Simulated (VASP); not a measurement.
How long does HSE06 take for CuBSe2?

The system is a crystal of composition CuBSe2. A run at the HSE06 level (4 atoms, 6×6×4 k mesh) took 49 min in VASP, with 4 MPI ranks on an Intel Xeon Platinum 8375C (Ice Lake).

Cell: 4 atoms, space group P3m1, edges of 3.609, 3.609 and 6.181 Å, angles of 90°, 90° and 120°, 17.43 Å³ per atom. Single points with forces and stress, run with VASP 6.6.1.

Method   Basis                    k mesh   Gap (eV)  Pressure (GPa)  Largest force (eV/Å)  Wall time  Hardware                                                  Notes
PBE+SOC  PAW (B, Cu, Se), 600 eV  12×12×4  –         2.2             0.273                 16 min     1 MPI rank, Intel Xeon 6975P-C (Granite Rapids)           noncollinear spin; also populations and fields on a grid
HSE06    PAW (B, Cu, Se), 520 eV  6×6×4    none      0.2             0.346                 49 min     4 MPI ranks, Intel Xeon Platinum 8375C (Ice Lake)         no spin polarisation
PBE0     PAW (B, Cu, Se), 520 eV  6×6×4    0.47      −0.1            0.396                 52 min     4 MPI ranks, Intel Xeon Platinum 8488C (Sapphire Rapids)  no spin polarisation

No ratio to PBE+SOC is drawn for HSE06 or PBE0, since the runs differ in hardware and settings. The times of HSE06 and PBE0 include a first step with PBE, which took 16 s and 13 s.

Each step of the HSE06 run was launched with:
    mpirun -np 4 vasp_std > vasp.out

Each time is the wall time of a single run on a host shared with other jobs, which makes it rough. Gaps are read on the k mesh, which can miss the band edges. The results hold for the settings shown, and need not be converged.
